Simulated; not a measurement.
# C14H30: results and run times by method

C14H30 has 44 atoms, and is taken here with a charge of −1 and with spin multiplicity 2. A run at the PBE0-D4/def2-TZVP level (614 basis functions) finished in 15 s, on one NVIDIA H100 GPU and 2 threads of an AMD EPYC 7R13 (Zen 3). Every run below took under a minute.

Neighbour distances: C–C 1.53 to 1.54 Å, C–H 1.11 Å. Single points, run with an electronic-structure code. Settings: def2-TZVP (614 functions); unrestricted; no search from other starts; density fitting. Hardware for each run: one NVIDIA H100 GPU and 2 threads of an AMD EPYC 7R13 (Zen 3).
- PBE-D4 (started from an earlier run): 9.0 s; energy −550.94473 hartree
- BHLYP-D4 (started from an earlier run): 10 s; energy −551.35112 hartree
- PBE0-D4: 15 s; energy −551.03537 hartree

No ratio to PBE-D4 is drawn for BHLYP-D4 or PBE0-D4, because of different settings or a start from an earlier run. The highest filled level lies above zero in at least one run, where the extra charge is then held only by the finite basis.

The PBE0-D4 run was launched with `dft run in.yaml --threads 2 --pin off --events-out ev --progress --plain --max-ram 32768MiB --backend cuda --devices 0, --max-vram 18GiB`.

Times are wall-clock times, each measured once on a host shared with other jobs, which makes it rough. Other jobs may have used the GPU too. The program was a development build of December 2026, and later builds may differ in speed. The results hold for the settings shown, and need not be converged.
